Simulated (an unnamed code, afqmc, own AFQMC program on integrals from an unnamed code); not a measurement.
# The cost of calculations on ZrH

ZrH has 2 atoms, and is taken here as neutral and with spin multiplicity 4, which need not be its ground state. A run at the full CI/def2-TZVP level (46 basis functions) finished in 3.8 min in the unnamed code, on 1 thread of an Arm Neoverse V1.

Neighbour distances: Zr–H 1.86 Å. The geometry need not be a minimum. Single points, computed with the unnamed code. Settings: core potential.

| Method | Basis | Energy (hartree) | Correlation energy (hartree) | Wall time | Hardware | Notes |
| --- | --- | --- | --- | --- | --- | --- |
| PBE | def2-TZVPP (70 functions) | −47.50803 | – | 16 s | 1 thread, AMD EPYC 7R13 (Zen 3) | unrestricted |
| r²SCAN | def2-TZVPP (70 functions) | −47.52642 | – | 30 s | 1 thread, AMD EPYC 7R13 (Zen 3) | unrestricted |
| HF | def2-TZVPP (70 functions) | −47.02503 | – | 2.4 s | 1 thread, AMD EPYC 7R13 (Zen 3) | unrestricted |
| B3LYP | def2-TZVPP (70 functions) | −47.52259 | – | 15 s | 1 thread, AMD EPYC 7R13 (Zen 3) | unrestricted |
| PBE0 | def2-TZVPP (70 functions) | −47.49009 | – | 6.0 s | 1 thread, AMD EPYC 7R13 (Zen 3) | unrestricted |
| ωB97M-V | def2-TZVPP (70 functions) | −47.40675 | – | 27 s | 1 thread, AMD EPYC 7R13 (Zen 3) | unrestricted |
| B2PLYP | def2-TZVPP (70 functions) | −47.33930 | – | 7.5 s | 1 thread, AMD EPYC 7R13 (Zen 3) | 4 frozen orbitals; unrestricted |
| MP2 | def2-TZVP (46 functions) | −47.06260 | −0.04412 | 0.60 s | 1 thread, Arm Neoverse V1 | 4 frozen orbitals; restricted open-shell; no search from other starts; also forces |
| RPA@PBE | def2-TZVPP (70 functions) | −47.17291 | −0.16537 | 17 s | 1 thread, AMD EPYC 7R13 (Zen 3) | 4 frozen orbitals; unrestricted |
| CCSD(T) | def2-TZVPP (70 functions) | −47.09288 | −0.06785 | 29 s | 1 thread, AMD EPYC 7R13 (Zen 3) | 4 frozen orbitals; unrestricted |
| CCSD(T) | def2-QZVPP (111 functions) | −47.09770 | −0.07063 | 20 s | 1 × NVIDIA H100 + 2 threads, AMD EPYC 7R13 (Zen 3) | 4 frozen orbitals; unrestricted |
| CCSDT(Q) | def2-TZVPP (70 functions) | −47.09355 | −0.06852 | 42 s | 1 × NVIDIA H100 + 2 threads, AMD EPYC 7R13 (Zen 3) | 4 frozen orbitals; unrestricted |
| CCSDTQ | def2-TZVP (46 functions) | −47.08101 | −0.05848 | 80 s | 1 × NVIDIA H100 + 1 thread, AMD EPYC 7R13 (Zen 3) | 4 frozen orbitals; unrestricted |

No ratio to PBE/def2-TZVPP is drawn for the higher levels, because of different hardware or settings or searches for a lower state. CCSDT(Q)/def2-TZVPP lies 0.67 millihartree below CCSD(T)/def2-TZVPP.

The geometry is the same as above. Single point, run with afqmc (an in-house AFQMC program). Settings: def2-TZVP (46 functions); unrestricted; 5 correlated electrons; integrals made beforehand. AFQMC/HF (phaseless, with the HF trial state; statistical error 0.29 millihartree) result: energy −47.07847 hartree.

Another geometry was used too. No bond of normal length joins Zr and H, which come within 6.21 Å. The geometry need not be a minimum. Single points, computed with the unnamed code. Settings: def2-TZVP (46 functions); core potential. Each one ran with 1 thread of an Arm Neoverse V1.

| Method | Energy (hartree) | Wall time | Notes |
| --- | --- | --- | --- |
| PBE | −47.40017 | 2.0 min | unrestricted |
| SC-NEVPT2(5,5) | −46.97531 | 18 s | frozen core; restricted open-shell |
| full CI | −46.99537 | 3.8 min | 4 frozen orbitals; restricted open-shell |

No ratio to PBE is drawn for SC-NEVPT2(5,5) or full CI, since the runs differ in settings. ⟨S²⟩ of the unrestricted determinant reaches 4.17, against 3.75 for a pure spin state.

The full CI/def2-TZVP run was launched with `dft run in.yaml --threads 1 --pin off --events-out ev --progress --plain --max-ram 2393MiB`.

Each time is the wall time of a single run on a shared host, where other jobs can slow it. Other jobs may have used the GPU too. The unnamed code was a development build of December 2026, and later builds may differ in speed. Unless noted, its times include a search for a lower state from other starts. Results belong to these settings; their convergence is not shown here.
